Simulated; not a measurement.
# What MP2 and CCSD(T) cost for GeSi2H3Cl

GeSi2H3Cl has 7 atoms, and is taken here as neutral and with spin multiplicity 1. A run at the CCSD(T)/def2-SVP level (101 basis functions) took 6.6 s, on 1 thread of an Intel Xeon 6975P-C (Granite Rapids).

Neighbour distances include: Ge–Si 2.33 to 2.59 Å, Si–Cl 2.07 Å, Si–Si 2.24 Å, Ge–H 1.87 Å. Single points, run with an electronic-structure code. Each one ran with 1 thread of an Intel Xeon 6975P-C (Granite Rapids).
- MP2 (def2-TZVPP, 216 functions; 24 frozen orbitals): 6.9 s; energy −3115.15156 hartree, correlation energy −0.66744 hartree
- CCSD(T) (def2-SVP, 101 functions; 24 frozen orbitals): 6.6 s; energy −3114.45703 hartree, correlation energy −0.60326 hartree

No ratio is drawn from the two times, since the runs differ in settings.

The CCSD(T)/def2-SVP run was launched with `dft run input.yaml --threads 1 --pin off --max-ram 2610MiB --events-out events.jsonl --progress --plain --runs-dir runs`.

Times are wall-clock times, each measured once on a host shared with other jobs, which makes it rough. The times of the program are those of a development build of December 2026. Unless noted, its times include a search for a lower state from other starts. The results hold for the settings shown, and need not be converged.
